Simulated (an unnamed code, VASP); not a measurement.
# Timings for Tl3BiO3: PBEsol and r²SCAN

The system is a crystal of composition Tl3BiO3. A relaxation of cell and atoms at the r²SCAN+rVV10 level (7 atoms, 4×6×4 k mesh) finished in 5.4 min in the unnamed code, on 4 threads of an Arm Neoverse V2.

Starting cell: 7 atoms, space group Pm, edges of 7.637, 3.422 and 5.974 Å, angles of 90°, 86° and 90°, 22.25 Å³ per atom. Relaxation of cell and atoms, run with the unnamed code. Settings: plane waves to 500 eV with PAW; a 4×6×4 k mesh; no spin polarisation. r²SCAN+rVV10 took 5.4 min on 4 threads of an Arm Neoverse V2. Result: relaxed volume 22.97 Å³/atom, gap 0.82 eV.

The cell is the same as at the start above. Single point with forces, stress and fields on a grid, computed with VASP 6.6.1. Settings: plane waves to 600 eV with PAW (Bi_d, O, Tl_d); a 4×6×4 k mesh; no spin polarisation; PBEsol. Result: gap 0.41 eV, pressure 0.1 GPa, largest force 0.085 eV/Å.

The r²SCAN+rVV10 run was launched with `dft run input.yaml --threads 4 --pin off --max-ram 4608MiB --backend cpu --events-out ev --progress --plain --runs-dir out`.

Times are wall-clock times, each measured once on a host shared with other jobs, which makes it rough. The times of the unnamed code are those of a development build of December 2026. Gaps are read on the k mesh, which can miss the band edges. The results hold for the settings shown, and need not be converged.
